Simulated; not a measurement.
# How long does HSE06 take for Ga26Sb27?

The system is a supercell of composition Ga26Sb27 with a charge of −2 per cell. A run at the HSE06 level (53 atoms, 1×1×1 shifted k mesh) finished in 97 s, on one NVIDIA H100 GPU and 2 threads of an AMD EPYC 7R13 (Zen 3). Every run below took under five minutes.

Cell: 53 atoms, edges of 13.009 Å, angles of 60°, 29.37 Å³ per atom. Single points with forces, run with an electronic-structure code. Settings: spin-polarised; total moment held. Each one ran with one NVIDIA H100 GPU and 2 threads of an AMD EPYC 7R13 (Zen 3).

| Method | Basis | k mesh | Gap (eV) | Largest force (eV/Å) | Net moment (μB) | Wall time |
| --- | --- | --- | --- | --- | --- | --- |
| PBE | PAW (an earlier set), 420 eV | 2×2×2 shifted | none | 0.373 | 1.00 | 13 s |
| r²SCAN | PAW (an earlier set), 500 eV | 1×1×1 shifted | 0.22 | 0.277 | 1.00 | 12 s |
| HSE06 | PAW (an earlier set), 420 eV | 1×1×1 shifted | – | 0.263 | – | 97 s |

No ratio to PBE is drawn for r²SCAN or HSE06, since the runs differ in settings. At one k point in this cell, the results of HSE06 may be off.

Each time is the wall time of a single run on a shared host, where other jobs can slow it. Other jobs may have used the GPU too. The times of the program are those of a development build of December 2026. With spin, its times can include a search for a lower state. Gaps lie between the cell's highest filled and lowest empty level on the k mesh. Results belong to these settings; their convergence is not shown here.
